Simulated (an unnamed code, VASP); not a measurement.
# How long does r²SCAN take for Cs2MgO2?

The system is a crystal of composition Cs2MgO2. A relaxation of cell and atoms at the r²SCAN+rVV10 level (10 atoms, 12×12×2 k mesh) took 46 s in the unnamed code, on 4 threads of an Intel Xeon 6975P-C (Granite Rapids).

Starting cell: 10 atoms, space group P6_3/mmc, edges of 3.466, 3.466 and 20.134 Å, angles of 90°, 90° and 120°, 20.95 Å³ per atom. Relaxation of cell and atoms, run with the unnamed code. Settings: plane waves to 500 eV with PAW; a 12×12×2 k mesh; no spin polarisation. r²SCAN+rVV10 took 46 s on 4 threads of an Intel Xeon 6975P-C (Granite Rapids). Result: relaxed volume 20.57 Å³/atom, gap 1.61 eV.

The cell is the same as at the start above. Single point with forces, stress and fields on a grid, run with VASP 6.6.1. Settings: plane waves to 600 eV with PAW (Cs_sv, Mg, O); a 6×6×2 k mesh; no spin polarisation; PBEsol. Result: gap 0.93 eV, pressure 0.4 GPa, largest force 0.097 eV/Å.

The r²SCAN+rVV10 run was launched with `dft run input.yaml --threads 4 --pin off --max-ram 4608MiB --backend cpu --events-out ev --progress --plain --runs-dir out`.

Times are wall-clock times, each measured once on a host shared with other jobs, which makes it rough. The unnamed code was a development build of December 2026, and later builds may differ in speed. Gaps are read on the k mesh, which can miss the band edges. The results hold for the settings shown, and need not be converged.
